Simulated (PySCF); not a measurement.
# Timings for C7H13NSi: ωB97X-D and PBE0

C7H13NSi (SMILES CC#CC1C[SiH]1N(C)C) has 22 atoms, and is taken here as neutral and with spin multiplicity 1. An NMR calculation at the PBE0/pcSseg-1 level (225 basis functions) took 86 s in PySCF, on 1 thread of an Arm Neoverse N1. Every run below took under five minutes.

Neighbour distances include: Si–N 1.72 Å, Si–C 1.85 to 1.87 Å, C–N 1.44 Å, C–C 1.22 to 1.57 Å. NMR calculations, computed with PySCF 2.14.0 (with in-house routines). Settings: pcSseg-1 (225 functions); density fitting. Hardware for each run: 1 thread of an Arm Neoverse N1.

| Method | Mean C shielding (ppm) | Mean H shielding (ppm) | HOMO–LUMO gap (eV) | Wall time | Notes |
| --- | --- | --- | --- | --- | --- |
| PBE0 | 148.3 | 29.07 | 6.69 | 86 s | continuum solvent, tetrahydrofuran |
| ωB97X-D | 148.2 | 29.30 | 10.21 | 1.8 min |  |

No ratio is drawn from the two times, since the runs differ in settings.

Each time is the wall time of a single run on a shared host, where other jobs can slow it. The results hold for the settings shown, and need not be converged.
